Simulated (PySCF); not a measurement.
C6H9F at 2 levels of theory: results, times and hardware

C6H9F (SMILES FC12CCC(C1)C2) has 16 atoms, and is taken here as neutral and with spin multiplicity 1. An NMR calculation at the PBE0/pcSseg-1 level (164 basis functions) took 34 s in PySCF, on 1 thread of an Arm Neoverse N1.

Neighbour distances: C–F 1.36 Å, C–C 1.53 to 1.55 Å, C–H 1.10 Å. NMR calculations, run with PySCF 2.14.0 (with in-house routines). Settings: pcSseg-1 (164 functions); density fitting. Each one ran with 1 thread of an Arm Neoverse N1.

Method  Mean C shielding (ppm)  Mean H shielding (ppm)  HOMO–LUMO gap (eV)  Wall time  Notes
B97-2   138.5                   29.80                   9.58                35 s
PBE0    139.2                   29.58                   10.02               34 s       continuum solvent, methanol

No cost ratio is given, since the runs differ in settings.

Times are wall-clock times, each measured once on a shared host, where other jobs can slow it. The results hold for the settings shown, and need not be converged.
